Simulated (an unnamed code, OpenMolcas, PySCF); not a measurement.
C2H3Br at 10 levels of theory: results, times and hardware

C2H3Br has 6 atoms, and is taken here with a charge of −1 and with spin multiplicity 2. A run at the CCSD(T)/aug-cc-pVDZ level (109 basis functions) took 3.3 min in the unnamed code, on 1 thread of an Arm Neoverse V2.

Neighbour distances: C–Br 1.88 Å, C–C 1.32 Å, C–H 1.08 Å. Single points, run with the unnamed code. Settings: aug-cc-pVDZ (109 functions); unrestricted. Hardware for each run: 1 thread of an Arm Neoverse V2.

Method   Energy (hartree)  Correlation energy (hartree)  Wall time  Notes
PBE      −2651.61123       –                             65 s
SVWN5    −2647.81784       –                             18 s
r²SCAN   −2652.03439       –                             96 s
HF       −2649.81499       –                             25 s
B3LYP    −2652.13349       –                             49 s
BHLYP    −2652.03569       –                             38 s
PBE0     −2651.70728       –                             52 s
MP2      −2650.24014       −0.42516                      23 s       11 frozen orbitals
CCSD(T)  −2650.28909       −0.47410                      3.3 min    11 frozen orbitals

No ratio to PBE is drawn for the higher levels, because of different settings or searches for a lower state. The highest filled level lies above zero in at least one run, where the extra charge is then held only by the finite basis. MP2 gives 90 % of the correlation energy of CCSD(T).

The geometry is the same as above. Single points, computed with PySCF 2.14.0. Settings: aug-cc-pVDZ (109 functions); unrestricted. Hardware for each run: 1 thread of an Arm Neoverse V2.

Method  Energy (hartree)  Notes
PBE     −2651.61123
r²SCAN  −2652.03439
PBE0    −2651.70728
B2PLYP  −2651.58529       11 frozen orbitals

The highest filled level lies above zero in at least one run, where the extra charge is then held only by the finite basis.

The geometry is the same as above. Single points, run with OpenMolcas 26.06. Settings: aug-cc-pVDZ (109 functions); unrestricted. Hardware for each run: 1 thread of an Arm Neoverse V1.

Method  Energy (hartree)
PBE     −2651.61123
r²SCAN  −2652.03445
HF      −2649.81499
PBE0    −2651.70728

The highest filled level lies above zero in at least one run, where the extra charge is then held only by the finite basis.

The CCSD(T) run was launched with:
    dft run job.yaml --threads 1 --pin off --max-ram 3480MiB --events-out events.jsonl --progress --plain --runs-dir runs

Each time is the wall time of a single run on a host shared with other jobs, which makes it rough. The unnamed code was a development build of December 2026, and later builds may differ in speed. Unless noted, its times include a search for a lower state from other starts. Results belong to these settings; their convergence is not shown here.
